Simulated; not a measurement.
# Li31ZnH31: results and run times by method

The system is a supercell of composition Li31ZnH31. A run at the r²SCAN level (63 atoms, 1×1×1 shifted k mesh) finished in 9.2 s, on 7 threads of an Arm Neoverse V2. Every run below took under a minute.

Starting cell: 63 atoms, edges of 7.960 Å, angles of 90°, 8.01 Å³ per atom. Relaxation of the atoms, computed with an electronic-structure code. Further output: populations. Settings: plane waves to 420 eV with PAW; a 1×1×1 shifted k mesh; no spin polarisation; symmetry off. PBEsol took 33 s on 7 threads of an Arm Neoverse V2. Result: gap 2.67 eV.

Cell: 63 atoms, edges of 7.960 Å, angles of 90°, 8.01 Å³ per atom. Its atoms' positions may differ from those above. Single point with forces, populations and analysis of states, computed with an electronic-structure code. Settings: plane waves to 500 eV with PAW; a 1×1×1 shifted k mesh; no spin polarisation; symmetry off. r²SCAN took 9.2 s on 7 threads of an Arm Neoverse V2. Result: gap 3.53 eV, largest force 0.056 eV/Å.

The r²SCAN run was launched with `dft run in.yaml --threads 7 --pin off --max-ram 13300MiB --runs-dir r --events-out ev --progress --plain`.

Times are wall-clock times, each measured once on a host shared with other jobs, which makes it rough. The program was a development build of December 2026, and later builds may differ in speed. Gaps lie between the cell's highest filled and lowest empty level on the k mesh. The 1×1×1 mesh is coarse, and a denser one would cost more. The results hold for the settings shown, and need not be converged.
